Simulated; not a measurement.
# C3H9Cl3Ga3N3: results and run times by method

C3H9Cl3Ga3N3 has 21 atoms, and is taken here with a charge of −1 and with spin multiplicity 2. A run at the PBE0-D4/def2-TZVP level (495 basis functions) needed 17 s, on one NVIDIA H100 GPU and 2 threads of an AMD EPYC 7R13 (Zen 3). Every run below took under a minute.

Neighbour distances: Ga–Cl 2.16 Å, Ga–N 1.84 Å, C–N 1.47 Å, C–H 1.11 Å. Single points, computed with an electronic-structure code. Settings: def2-TZVP (495 functions); unrestricted; no search from other starts; density fitting. Hardware for each run: one NVIDIA H100 GPU and 2 threads of an AMD EPYC 7R13 (Zen 3).
- PBE-D4 (started from an earlier run): 9.5 s; energy −7437.84747 hartree
- PBE0-D4: 17 s; energy −7438.08593 hartree
- r²SCAN0-D4 (started from an earlier run): 16 s; energy −7439.21256 hartree

No ratio to PBE-D4 is drawn for PBE0-D4 or r²SCAN0-D4, because of different settings or a start from an earlier run. The highest filled level lies above zero in at least one run, where the extra charge is then held only by the finite basis.

The PBE0-D4 run was launched with `dft run in.yaml --threads 2 --pin off --events-out ev --progress --plain --max-ram 32768MiB --backend cuda --devices 0, --max-vram 18GiB`.

Times are wall-clock times, each measured once on a shared host, where other jobs can slow it. Other jobs may have used the GPU too. The times of the program are those of a development build of December 2026. The results hold for the settings shown, and need not be converged.
